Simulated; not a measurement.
Sr2Zn3Bi at 2 levels of theory: results, times and hardware

The system is a crystal of composition Sr2Zn3Bi. A run at the r²SCAN level (6 atoms, 8×8×6 k mesh) took 86 s, on 1 thread of an Intel Xeon 6975P-C (Granite Rapids).

Starting cell: 6 atoms, space group Cm, edges of 6.219, 6.219 and 8.012 Å, angles of 129.3°, 129.3° and 45.7°, 26.87 Å³ per atom. Relaxation of cell and atoms, computed with an electronic-structure code. Settings: plane waves to 420 eV with PAW; an 8×8×6 k mesh; no spin polarisation. PBE took 5.3 min on 1 thread of an Intel Xeon 6975P-C (Granite Rapids). Result: relaxed volume 27.07 Å³/atom, no gap.

Another cell: 6 atoms, space group Cm, edges of 6.184, 6.184 and 8.085 Å, angles of 128.8°, 128.8° and 45.7°, 27.07 Å³ per atom. Single point with forces and stress, computed with an electronic-structure code. Settings: plane waves to 500 eV with PAW; an 8×8×6 k mesh; no spin polarisation. r²SCAN took 86 s on 1 thread of an Intel Xeon 6975P-C (Granite Rapids). Result: no gap, pressure −1.1 GPa, largest force 0.067 eV/Å.

The r²SCAN run was launched with:
    dft run input.yaml --threads 1 --pin off --max-ram 2560MiB --backend cpu --events-out ev --progress --plain --runs-dir out

Each time is the wall time of a single run on a shared host, where other jobs can slow it. The program was a development build of December 2026, and later builds may differ in speed. The results hold for the settings shown, and need not be converged.
